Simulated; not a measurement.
# C3H5GeNSi: results and run times by method

C3H5GeNSi (SMILES C#C[SiH]([GeH3])C#N) has 11 atoms, and is taken here as neutral and with spin multiplicity 1. A run at the CCSD(T)/def2-SVP level (131 basis functions) needed 45 s, on 2 threads of an AMD EPYC 7R43 (Zen 3). Every run below took under a minute.

Neighbour distances include: Ge–Si 2.38 Å, Si–C 1.82 to 1.86 Å, C–N 1.17 Å, C–C 1.22 Å. Single points, computed with an electronic-structure code. Each run used 2 threads of an AMD EPYC 7R43 (Zen 3).
- MP2 (def2-TZVPP, 284 functions; 18 frozen orbitals): 20 s; energy −2536.29969 hartree, correlation energy −1.01331 hartree
- CCSD(T) (def2-SVP, 131 functions; 18 frozen orbitals): 45 s; energy −2535.64669 hartree, correlation energy −0.92563 hartree

No ratio is drawn from the two times, since the runs differ in settings.

Another geometry was used too. Neighbour distances include: Ge–Si 2.34 Å, Si–C 1.85 to 1.87 Å, C–N 1.14 Å, C–C 1.20 Å. Single point, run with an electronic-structure code. Settings: def2-SVP (131 functions); no search from other starts. r²SCAN-D4 took 4.8 s on 2 threads of an AMD EPYC 7R43 (Zen 3). Result: energy −2537.87737 hartree, HOMO–LUMO gap 6.03 eV.

The CCSD(T)/def2-SVP run was launched with `dft run input.yaml --threads 2 --pin off --max-ram 5220MiB --events-out events.jsonl --progress --plain --runs-dir runs`.

Each time is the wall time of a single run on a shared host, where other jobs can slow it. The times of the program are those of a development build of December 2026. Unless noted, its times include a search for a lower state from other starts. Results belong to these settings; their convergence is not shown here.
